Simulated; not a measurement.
# C32H18Se8: results and run times by method

C32H18Se8 has 58 atoms, and is taken here with a charge of +1 and with spin multiplicity 2. A run at the PBE0-D4/def2-SVP level (794 basis functions) took 15 s, on one NVIDIA H100 GPU and 4 threads of an AMD EPYC 7R13 (Zen 3). Every run below took under a minute.

Neighbour distances: C–Se 1.86 to 1.89 Å, C–C 1.37 to 1.44 Å, C–H 1.09 Å. Single points, run with an electronic-structure code. Settings: def2-SVP (794 functions); unrestricted; no search from other starts; density fitting. Each one ran with one NVIDIA H100 GPU and 4 threads of an AMD EPYC 7R13 (Zen 3).

| Method | Energy (hartree) | Wall time | Notes |
| --- | --- | --- | --- |
| PBE-D4 | −20434.92056 | 7.0 s | started from an earlier run |
| PBE0-D4 | −20435.56503 | 15 s |  |

No ratio is drawn from the two times, since the runs differ in settings.

The PBE0-D4 run was launched with `dft run in.yaml --threads 4 --pin off --events-out ev --progress --plain --max-ram 46080MiB --backend cuda --devices 0, --max-vram 37GiB`.

Each time is the wall time of a single run on a host shared with other jobs, which makes it rough. Other jobs may have used the GPU too. The times of the program are those of a development build of December 2026. Results belong to these settings; their convergence is not shown here.
